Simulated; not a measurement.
# The cost of calculations on AlBH3OCl

AlBH3OCl has 7 atoms, and is taken here as neutral and with spin multiplicity 1. A run at the CCSD(T)/def2-TZVPP level (188 basis functions) took 56 s, on 2 threads of an Arm Neoverse V1. Every run below took under a minute.

Neighbour distances include: B–Cl 1.88 Å, Al–O 1.70 Å, Al–B 2.02 Å, Cl–H 1.35 Å. Single points, computed with an electronic-structure code. Settings: def2-TZVPP (188 functions). Each run used 2 threads of an Arm Neoverse V1.

| Method | Energy (hartree) | Correlation energy (hartree) | HOMO–LUMO gap (eV) | Wall time | Notes |
| --- | --- | --- | --- | --- | --- |
| PBE-D4 | −804.06428 | – | – | 2.6 s |  |
| r²SCAN-D4 | −804.38774 | – | – | 4.9 s |  |
| B3LYP-D4 | −804.55016 | – | – | 3.0 s |  |
| PBE0-D4 | −804.11756 | – | 2.95 | 3.8 s |  |
| ωB97M-V | −804.41144 | – | – | 12 s |  |
| CCSD(T) | −803.37110 | −0.70182 | – | 56 s | 12 frozen orbitals |

At the same numerical settings on the same kind of machine, r²SCAN-D4 took about 1.9 times as long as PBE-D4, ωB97M-V about 4.5 times and CCSD(T) about 22 times.

The CCSD(T) run was launched with `dft run in.yaml --threads 2 --pin off --events-out ev --progress --plain --max-ram 4352MiB`.

Each time is the wall time of a single run on a shared host, where other jobs can slow it. The times of the program are those of a development build of December 2026. Unless noted, its times include a search for a lower state from other starts. The results hold for the settings shown, and need not be converged.
